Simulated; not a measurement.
# How long does r²SCAN take for C2H3BZn?

C2H3BZn has 7 atoms, and is taken here as neutral and with spin multiplicity 1. A run at the r²SCAN-D4/def2-SVP level (88 basis functions) finished in 3.3 s, on 2 threads of an Arm Neoverse N1. Every run below took under ten seconds.

Neighbour distances include: Zn–C 2.28 Å, C–C 1.39 Å, B–C 1.46 to 1.51 Å, C–H 1.07 to 1.08 Å. Single points, run with an electronic-structure code. Each run used 2 threads of an Arm Neoverse N1.
- r²SCAN-D4 (def2-SVP, 88 functions; no search from other starts): 3.3 s; energy −1881.74562 hartree
- HF (STO-3G, 36 functions): 1.9 s; energy −1857.99729 hartree

No ratio is drawn from the two times, since the runs differ in settings.

The r²SCAN-D4/def2-SVP run was launched with `dft run input.yaml --threads 2 --pin off --max-ram 4350MiB --events-out events.jsonl --progress --plain --runs-dir runs`.

Times are wall-clock times, each measured once on a shared host, where other jobs can slow it. The times of the program are those of a development build of December 2026. Unless noted, its times include a search for a lower state from other starts. Results belong to these settings; their convergence is not shown here.
